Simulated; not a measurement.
# Ba2V3Tl5O12 at 2 levels of theory: results, times and hardware

The system is a periodic cell of composition Ba2V3Tl5O12. A run at the r²SCAN level (22 atoms, 4×4×2 k mesh) finished in 3.5 min, on 1 thread of an Intel Xeon Platinum 8488C (Sapphire Rapids). Every run below took under five minutes.

Cell: 22 atoms, space group P1, edges of 6.061, 6.112 and 14.126 Å, angles of 95.2°, 99.3° and 114°, 21.12 Å³ per atom. Single points with forces and stress, run with an electronic-structure code. Settings: no spin polarisation. Each one ran with 1 thread of an Intel Xeon Platinum 8488C (Sapphire Rapids).

| Method | Basis | k mesh | Gap (eV) | Pressure (GPa) | Largest force (eV/Å) | Wall time |
| --- | --- | --- | --- | --- | --- | --- |
| PBE | PAW, 420 eV | 4×4×1 | 2.93 | 0.0 | 0.006 | 52 s |
| r²SCAN | PAW, 500 eV | 4×4×2 | 3.25 | −2.3 | 0.452 | 3.5 min |

No cost ratio is given, since the runs differ in settings.

The r²SCAN run was launched with `dft run input.yaml --threads 1 --pin off --max-ram 2816MiB --backend cpu --events-out ev --progress --plain --runs-dir out`.

Times are wall-clock times, each measured once on a shared host, where other jobs can slow it. The program was a development build of December 2026, and later builds may differ in speed. Gaps are read on the k mesh, which can miss the band edges. Results belong to these settings; their convergence is not shown here.
